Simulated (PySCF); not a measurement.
The cost of calculations on C3H5BF2O3

C3H5BF2O3 (SMILES FC(F)OC1COBO1) has 14 atoms, and is taken here as neutral and with spin multiplicity 1. An NMR calculation at the PBE0/pcSseg-1 level (178 basis functions) took 28 s in PySCF, on 1 thread of an Arm Neoverse V1. Every run below took under a minute.

Neighbour distances include: C–F 1.34 to 1.36 Å, C–O 1.36 to 1.42 Å, B–O 1.35 to 1.37 Å, C–C 1.54 Å. NMR calculations with field gradients, run with PySCF 2.14.0 (with in-house routines). Settings: density fitting. Hardware for each run: 1 thread of an Arm Neoverse V1.

Method     Basis                      Mean C shielding (ppm)  Mean H shielding (ppm)  HOMO–LUMO gap (eV)  Wall time  Notes
CAM-B3LYP  6-31++G** (192 functions)  101.0                   26.39                   10.88               35 s       continuum solvent, methanol
PBE0       pcSseg-1 (178 functions)   86.7                    26.46                   9.45                28 s       also fields on a grid
X3LYP      pcSseg-1 (178 functions)   80.2                    26.55                   9.06                26 s

No ratio to CAM-B3LYP/6-31++G** is drawn for PBE0/pcSseg-1 or X3LYP/pcSseg-1, since the runs differ in settings.

Each time is the wall time of a single run on a shared host, where other jobs can slow it. Results belong to these settings; their convergence is not shown here.
